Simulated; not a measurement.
# What PBE and CCSD(T) cost for CH6F2OSSi2

CH6F2OSSi2 (SMILES CO[SiH2]S[SiH](F)F) has 13 atoms, and is taken here as neutral and with spin multiplicity 1. A run at the CCSD(T)/def2-TZVPP level (334 basis functions) needed 12 s, on one NVIDIA H100 GPU and 2 threads of an AMD EPYC 7R13 (Zen 3). Every run below took under a minute.

Neighbour distances include: Si–S 2.11 to 2.14 Å, Si–F 1.59 Å, Si–O 1.64 Å, C–O 1.41 Å. Single points, computed with an electronic-structure code. Each one ran with one NVIDIA H100 GPU and 2 threads of an AMD EPYC 7R13 (Zen 3).

| Method | Basis | Energy (hartree) | Correlation energy (hartree) | HOMO–LUMO gap (eV) | Dipole (D) | Wall time | Notes |
| --- | --- | --- | --- | --- | --- | --- | --- |
| PBE-D4 | def2-TZVPP (334 functions) | −1293.41401 | – | 5.49 | 2.63 | 3.6 s | also forces |
| r²SCAN-D4 | def2-TZVPP (334 functions) | −1293.99046 | – | 6.15 | 2.72 | 3.5 s | also forces |
| B3LYP-D4 | def2-TZVPP (334 functions) | −1294.28768 | – | 7.18 | 2.76 | 4.6 s | also forces |
| PBE0-D4 | def2-TZVPP (334 functions) | −1293.51181 | – | 7.61 | – | 3.3 s |  |
| ωB97X-V | def2-TZVPP (334 functions) | −1293.95233 | – | 12.03 | – | 4.7 s |  |
| B2PLYP | def2-TZVPP (334 functions) | −1293.65171 | – | – | – | 4.5 s | 19 frozen orbitals |
| MP2 | def2-QZVPP (618 functions) | −1292.39487 | −1.43395 | – | – | 4.0 s | 19 frozen orbitals |
| CCSD(T) | def2-TZVPP (334 functions) | −1292.33266 | −1.41696 | – | – | 12 s | 19 frozen orbitals |

No ratio to PBE-D4/def2-TZVPP is drawn for the higher levels, because of different settings or a GPU on a shared host.

The CCSD(T)/def2-TZVPP run was launched with `dft run in.yaml --threads 2 --pin off --events-out ev --progress --plain --max-ram 20480MiB --backend cuda --devices 0, --max-vram 18GiB`.

Each time is the wall time of a single run on a shared host, where other jobs can slow it. Other jobs may have used the GPU too. The times of the program are those of a development build of December 2026. Unless noted, its times include a search for a lower state from other starts. Results belong to these settings; their convergence is not shown here.
